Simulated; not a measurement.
# What PBE and CCSDT(Q) cost for RuH

RuH has 2 atoms, and is taken here as neutral and with spin multiplicity 4, which need not be its ground state. A run at the CCSDT(Q)/def2-TZVPP level (70 basis functions) needed 24 s, on one NVIDIA H100 GPU and 2 threads of an AMD EPYC 7R13 (Zen 3). Every run below took under a minute.

Neighbour distances: Ru–H 1.75 Å. Single points, run with an electronic-structure code. Settings: unrestricted; core potential.

| Method | Basis | Energy (hartree) | Correlation energy (hartree) | Wall time | Hardware | Notes |
| --- | --- | --- | --- | --- | --- | --- |
| BLYP | def2-QZVPP (118 functions) | −95.38248 | – | 13 s | 1 × NVIDIA H100 + 2 threads, AMD EPYC 7R13 (Zen 3) |  |
| PBE | def2-QZVPP (118 functions) | −95.42396 | – | 10 s | 1 × NVIDIA H100 + 2 threads, AMD EPYC 7R13 (Zen 3) |  |
| B97M-V | def2-QZVPP (118 functions) | −95.40728 | – | 27 s | 1 × NVIDIA H100 + 2 threads, AMD EPYC 7R13 (Zen 3) |  |
| r²SCAN | def2-QZVPP (118 functions) | −95.44242 | – | 15 s | 1 × NVIDIA H100 + 2 threads, AMD EPYC 7R13 (Zen 3) |  |
| HF | def2-QZVPP (118 functions) | −94.67560 | – | 10 s | 1 thread, AMD EPYC 7R13 (Zen 3) |  |
| B3LYP | def2-QZVPP (118 functions) | −95.44519 | – | 7.0 s | 1 × NVIDIA H100 + 2 threads, AMD EPYC 7R13 (Zen 3) |  |
| PBE0 | def2-QZVPP (118 functions) | −95.39381 | – | 6.5 s | 1 × NVIDIA H100 + 2 threads, AMD EPYC 7R13 (Zen 3) |  |
| ωB97M-V | def2-QZVPP (118 functions) | −95.30973 | – | 14 s | 1 × NVIDIA H100 + 2 threads, AMD EPYC 7R13 (Zen 3) |  |
| B2PLYP | def2-QZVPP (118 functions) | −95.22247 | – | 9.0 s | 1 × NVIDIA H100 + 2 threads, AMD EPYC 7R13 (Zen 3) | 4 frozen orbitals |
| RPA@PBE | def2-TZVPP (70 functions) | −95.02361 | −0.38123 | 12 s | 1 thread, AMD EPYC 7R13 (Zen 3) | 4 frozen orbitals |
| CCSD(T) | def2-QZVPP (118 functions) | −94.92632 | −0.25072 | 37 s | 1 × NVIDIA H100 + 2 threads, AMD EPYC 7R13 (Zen 3) | 4 frozen orbitals |
| CCSDT(Q) | def2-TZVPP (70 functions) | −94.90794 | −0.23579 | 24 s | 1 × NVIDIA H100 + 2 threads, AMD EPYC 7R13 (Zen 3) | 4 frozen orbitals |

No ratio to PBE/def2-QZVPP is drawn for the higher levels, because of different hardware or settings or searches for a lower state.

The CCSDT(Q)/def2-TZVPP run was launched with `dft run in.yaml --threads 2 --pin off --events-out ev --progress --plain --max-ram 24576MiB --backend cuda --devices 0, --max-vram 18GiB`.

Each time is the wall time of a single run on a host shared with other jobs, which makes it rough. Other jobs may have used the GPU too. The program was a development build of December 2026, and later builds may differ in speed. Unless noted, its times include a search for a lower state from other starts. Results belong to these settings; their convergence is not shown here.
